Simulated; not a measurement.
# The cost of calculations on TiSiH4O4Cl4

TiSiH4O4Cl4 has 14 atoms, and is taken here as neutral and with spin multiplicity 1. A run at the CCSD(T)/def2-TZVPP level finished in 33 s, on one NVIDIA H100 GPU and 4 threads of an AMD EPYC 7R13 (Zen 3). Every run below took under a minute.

Neighbour distances include: Ti–Cl 2.78 Å, Si–Cl 2.08 to 2.18 Å, Ti–O 1.76 to 1.96 Å, Si–O 1.88 Å. Single points, run with an electronic-structure code. Settings: def2-TZVPP. Each run used one NVIDIA H100 GPU and 4 threads of an AMD EPYC 7R13 (Zen 3).

| Method | Energy (hartree) | Dipole (D) | Wall time | Notes |
| --- | --- | --- | --- | --- |
| LDA | −3272.47718 | 4.88 | 2.9 s | also forces |
| PBE-D4 | −3282.31355 | 4.91 | 4.9 s | also forces |
| B97M-V | −3282.86289 | 4.98 | 6.4 s | also forces |
| r²SCAN-D4 | −3283.41776 | 5.04 | 6.7 s | also forces |
| B3LYP-D4 | −3283.82965 | 4.93 | 7.6 s | also forces |
| PBE0-D4 | −3282.47850 | 4.96 | 7.0 s | also forces |
| ωB97M-V | −3283.46377 | 4.98 | 6.3 s | also forces |
| B2PLYP | −3282.72029 | – | 7.2 s |  |
| MP2 | −3280.02096 | – | 2.8 s |  |
| CCSD(T) | −3280.18322 | – | 33 s |  |

No ratio to PBE-D4 is drawn for the higher levels, because of different settings or a GPU on a shared host.

Each time is the wall time of a single run on a host shared with other jobs, which makes it rough. Other jobs may have used the GPU too. The program was a development build of December 2026, and later builds may differ in speed. Unless noted, its times include a search for a lower state from other starts. Results belong to these settings; their convergence is not shown here.
